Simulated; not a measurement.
# Timings for Rb2F3: PBE and PBE0

Rb2F3 has 5 atoms, and is taken here with a charge of +1 and with spin multiplicity 1. A run at the PBE0-D4/def2-TZVP level (159 basis functions) took 1.8 s, on 4 threads of an Arm Neoverse V2, building on an earlier run. Every run below took under ten seconds.

Neighbour distances: Rb–Rb 4.87 Å, Rb–F 2.43 to 3.17 Å, F–F 1.38 Å. Single points, computed with an electronic-structure code. Settings: def2-TZVP (159 functions); no search from other starts; core potential; started from an earlier run. Hardware for each run: 4 threads of an Arm Neoverse V2.
- PBE-D4: 1.4 s; energy −347.36248 hartree, HOMO–LUMO gap 0.94 eV
- PBE0-D4: 1.8 s; energy −347.34795 hartree, HOMO–LUMO gap 4.60 eV

No cost ratio is given, because of a start from an earlier run.

The PBE0-D4 run was launched with `dft run in.yaml --threads 4 --pin off --events-out ev --progress --plain --max-ram 3916MiB`.

Each time is the wall time of a single run on a shared host, where other jobs can slow it. The program was a development build of December 2026, and later builds may differ in speed. Results belong to these settings; their convergence is not shown here.
